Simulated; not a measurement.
# Timings for CuBr2: PBE, CCSD(T) and more

CuBr2 has 3 atoms, and is taken here as neutral and with spin multiplicity 2. A run at the CCSD(T)/def2-TZVP level (141 basis functions) took 44 s, on 4 threads of an Arm Neoverse N1, building on an earlier run. Every run below took under five minutes.

Neighbour distances: Cu–Br 2.22 Å. Single points, run with an electronic-structure code. Settings: unrestricted; no search from other starts. Hardware for each run: 4 threads of an Arm Neoverse N1.

| Method | Basis | Energy (hartree) | Correlation energy (hartree) | Wall time | Notes |
| --- | --- | --- | --- | --- | --- |
| BLYP-D4 | def2-TZVP (141 functions) | −6789.07610 | – | 16 s | started from an earlier run |
| PBE-D4 | def2-TZVP (141 functions) | −6787.90659 | – | 16 s | started from an earlier run |
| B97M-V | def2-TZVP (141 functions) | −6787.64972 | – | 94 s | started from an earlier run |
| r²SCAN-D4 | def2-TZVP (141 functions) | −6788.87785 | – | 24 s | started from an earlier run |
| HF | STO-3G (54 functions) | −6709.89597 | – | 4.7 s |  |
| B3LYP-D4 | def2-TZVP (141 functions) | −6789.01993 | – | 40 s | started from an earlier run |
| BHLYP-D4 | def2-TZVP (141 functions) | −6788.83236 | – | 75 s | started from an earlier run |
| PBE0-D4 | def2-TZVP (141 functions) | −6788.06990 | – | 43 s | started from an earlier run |
| PBE-QIDH | def2-TZVP (141 functions) | −6787.14482 | – | 34 s | 27 frozen orbitals; started from an earlier run |
| CCSD(T) | def2-TZVP (141 functions) | −6784.78825 | −0.89476 | 44 s | 27 frozen orbitals; started from an earlier run |

No ratio to PBE-D4/def2-TZVP is drawn for the higher levels, because of different settings or a start from an earlier run. ⟨S²⟩ of the unrestricted determinant reaches 1.57, against 0.75 for a pure spin state.

The CCSD(T)/def2-TZVP run was launched with `dft run in.yaml --threads 4 --pin off --events-out ev --progress --plain --max-ram 3916MiB`.

Times are wall-clock times, each measured once on a shared host, where other jobs can slow it. The program was a development build of December 2026, and later builds may differ in speed. Results belong to these settings; their convergence is not shown here.
